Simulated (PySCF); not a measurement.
# C5H9NOSi at 2 levels of theory: results, times and hardware

C5H9NOSi (SMILES COc1ccn([SiH3])c1) has 17 atoms, and is taken here as neutral and with spin multiplicity 1. An NMR calculation at the PBE0/pcSseg-1 level (188 basis functions) finished in 38 s in PySCF, on 1 thread of an Arm Neoverse V1. Every run below took under a minute.

Neighbour distances include: Si–N 1.75 Å, C–O 1.36 to 1.40 Å, C–N 1.37 to 1.38 Å, C–C 1.36 to 1.42 Å. NMR calculations with field gradients, run with PySCF 2.14.0 (with in-house routines). Settings: density fitting. Each run used 1 thread of an Arm Neoverse V1.
- LDA (STO-3G, 53 functions): 8.8 s; mean C shielding 142.4 ppm, mean H shielding 29.17 ppm, HOMO–LUMO gap 5.04 eV
- PBE0 (STO-3G, 53 functions): 6.2 s; mean C shielding 144.1 ppm, mean H shielding 29.57 ppm, HOMO–LUMO gap 7.47 eV
- PBE0 (pcSseg-1, 188 functions; also fields on a grid): 38 s; mean C shielding 74.7 ppm, mean H shielding 26.67 ppm, HOMO–LUMO gap 6.12 eV

With matching settings and hardware, PBE0/STO-3G took about 0.71 times as long as LDA/STO-3G. A ratio under one can come from fewer iterations or a quieter host. No ratio to LDA/STO-3G is drawn for PBE0/pcSseg-1, since the runs differ in settings.

Times are wall-clock times, each measured once on a shared host, where other jobs can slow it. Results belong to these settings; their convergence is not shown here.
